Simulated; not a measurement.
# How long does HSE06 take for AuTe2Cl?

The system is a crystal of composition AuTe2Cl. A run at the HSE06 level (8 atoms, 4×4×2 k mesh) needed 76 s, on one NVIDIA H100 GPU and 2 threads of an AMD EPYC 7R13 (Zen 3).

Cell: 8 atoms, space group Cmcm, edges of 6.332, 6.332 and 8.800 Å, angles of 90°, 90° and 142.7°, 26.73 Å³ per atom. Single points with forces, stress and bands on a path, computed with an electronic-structure code. Settings: no spin polarisation.
- PBE (plane waves to 420 eV with PAW; 6×6×4 mesh): 26 s on 2 threads of an AMD EPYC 7R13 (Zen 3); no gap, pressure 2.5 GPa, largest force 0.220 eV/Å
- r²SCAN (plane waves to 500 eV with PAW; 6×6×4 mesh; also fields on a grid): 35 s on 2 threads of an AMD EPYC 7R13 (Zen 3); no gap, pressure 1.1 GPa, largest force 0.024 eV/Å
- HSE06 (plane waves to 420 eV with PAW; 4×4×2 mesh): 76 s on one NVIDIA H100 GPU and 2 threads of an AMD EPYC 7R13 (Zen 3); no gap, pressure 0.3 GPa, largest force 0.262 eV/Å

No ratio to PBE is drawn for r²SCAN or HSE06, since the runs differ in hardware or settings.

Starting cell: 8 atoms, space group Cmcm, edges of 4.049, 6.311 and 8.837 Å, angles of 90°, 90° and 71.3°, 26.74 Å³ per atom. Relaxations of cell and atoms, run with an electronic-structure code. Settings: a 6×6×4 k mesh; no spin polarisation. Each run used 2 threads of an Arm Neoverse N1.
- PBE (plane waves to 420 eV with PAW): 4.6 min; relaxed volume 28.42 Å³/atom, no gap
- r²SCAN (plane waves to 500 eV with PAW): 6.8 min; relaxed volume 27.57 Å³/atom, no gap

No cost ratio is given, since the runs differ in settings.

The r²SCAN (relaxation) run was launched with `dft run input.yaml --threads 2 --pin off --max-ram 5632MiB --backend cpu --events-out ev --progress --plain --runs-dir out`.

Each time is the wall time of a single run on a shared host, where other jobs can slow it. Other jobs may have used the GPU too. The program was a development build of December 2026, and later builds may differ in speed. The results hold for the settings shown, and need not be converged.
